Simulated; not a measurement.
# How long does HSE06 take for MgAl47N48H?

The system is a supercell of composition MgAl47N48H with a charge of −1 per cell. A run at the HSE06 level (97 atoms, 1×1×1 shifted k mesh) finished in 13 min, on 7 threads of an Arm Neoverse V2.

Cell: 97 atoms, edges of 9.341, 10.787 and 9.967 Å, angles of 90°, 10.35 Å³ per atom. Single points with forces, populations and analysis of states, run with an electronic-structure code. Settings: a 1×1×1 shifted k mesh; spin-polarised; symmetry off.
- LDA (plane waves to 420 eV with PAW): 4.5 s on one NVIDIA H100 GPU and 4 threads of an AMD EPYC 7R13 (Zen 3); gap 0.96 eV, largest force 0.049 eV/Å, net moment 1.00 μB
- PBE (plane waves to 420 eV with PAW): 4.9 s on one NVIDIA H100 GPU and 4 threads of an AMD EPYC 7R13 (Zen 3); gap 1.16 eV, largest force 0.038 eV/Å, net moment 1.00 μB
- r²SCAN (plane waves to 500 eV with PAW): 8.4 s on one NVIDIA H100 GPU and 4 threads of an AMD EPYC 7R13 (Zen 3); gap 1.82 eV, largest force 0.075 eV/Å, net moment 1.00 μB
- HSE06 (plane waves to 420 eV with PAW): 13 min on 7 threads of an Arm Neoverse V2; gap 2.57 eV, largest force 0.186 eV/Å, net moment 1.00 μB
- PBE0 (plane waves to 420 eV with PAW): 44 s on one NVIDIA H100 GPU and 4 threads of an AMD EPYC 7R13 (Zen 3); gap 3.34 eV, largest force 0.197 eV/Å, net moment 1.00 μB

No ratio to PBE is drawn for r²SCAN, HSE06 or PBE0, because of different hardware or settings or searches for a lower state. From PBE to HSE06 the gap goes from 1.16 to 2.57 eV.

The HSE06 run was launched with `dft run in.yaml --threads 7 --pin off --max-ram 26600MiB --runs-dir r --events-out ev --progress --plain`.

Each time is the wall time of a single run on a shared host, where other jobs can slow it. Other jobs may have used the GPU too. The times of the program are those of a development build of December 2026. With spin, its times can include a search for a lower state. Gaps lie between the cell's highest filled and lowest empty level on the k mesh. Results belong to these settings; their convergence is not shown here.
